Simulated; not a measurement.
# The cost of calculations on MnS2

The system is a crystal of composition MnS2. A relaxation of cell and atoms at the r²SCAN level (6 atoms, 8×8×8 k mesh) needed 25 min, on 1 thread of an Arm Neoverse V2.

Starting cell: 6 atoms, space group I-42d, edges of 6.188 Å, angles of 123.4°, 123.4° and 84.2°, 26.34 Å³ per atom. Relaxation of cell and atoms, run with an electronic-structure code. Further output: populations. Settings: plane waves to 500 eV with PAW; an 8×8×8 k mesh; spin-polarised. r²SCAN took 25 min on 1 thread of an Arm Neoverse V2. Result: relaxed volume 22.43 Å³/atom, no gap, net moment 6.00 μB.

Starting cell: 6 atoms, space group I-42d, edges of 6.127 Å, angles of 123.4°, 123.4° and 84.2°, 25.57 Å³ per atom. Relaxation of cell and atoms, run with an electronic-structure code. Further output: populations. Settings: plane waves to 420 eV with PAW; a 6×6×6 k mesh; spin-polarised. PBEsol took 95 s on 1 thread of an AMD EPYC 9R45 (Zen 5). Result: relaxed volume 19.93 Å³/atom, no gap.

The r²SCAN run was launched with `dft run input.yaml --threads 1 --pin off --max-ram 2560MiB --backend cpu --events-out ev --progress --plain --runs-dir out`.

Times are wall-clock times, each measured once on a shared host, where other jobs can slow it. The times of the program are those of a development build of December 2026. With spin, its times can include a search for a lower state. Some runs may not have reached the lowest state. The results hold for the settings shown, and need not be converged.
